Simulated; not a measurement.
# What PBE and HSE06 cost for LaSi53

The system is a supercell of composition LaSi53 with a charge of +1 per cell. A run at the HSE06 level (54 atoms, 1×1×1 shifted k mesh) needed 12 s, on one NVIDIA H100 GPU and 2 threads of an AMD EPYC 7R13 (Zen 3), building on an earlier run.

Cell: 54 atoms, edges of 11.603 Å, angles of 60°, 20.46 Å³ per atom. Single points with forces, computed with an electronic-structure code. Settings: no spin polarisation. Each one ran with one NVIDIA H100 GPU and 2 threads of an AMD EPYC 7R13 (Zen 3).
- PBE (plane waves to 420 eV with PAW (an earlier set); 2×2×2 shifted mesh; started from an earlier run; also populations and analysis of states): 4.9 s; gap 0.14 eV, largest force 0.027 eV/Å
- r²SCAN (plane waves to 500 eV with PAW (an earlier set); 2×2×2 shifted mesh): 3.7 s; gap 0.18 eV, largest force 0.256 eV/Å
- HSE06 (plane waves to 420 eV with PAW (an earlier set); 1×1×1 shifted mesh; started from an earlier run; also populations and analysis of states): 12 s; largest force 0.659 eV/Å

No ratio to PBE is drawn for r²SCAN or HSE06, since the runs differ in settings. At one k point in this cell, the results of HSE06 may be off.

Each time is the wall time of a single run on a shared host, where other jobs can slow it. Other jobs may have used the GPU too. The program was a development build of December 2026, and later builds may differ in speed. Gaps lie between the cell's highest filled and lowest empty level on the k mesh. Results belong to these settings; their convergence is not shown here.
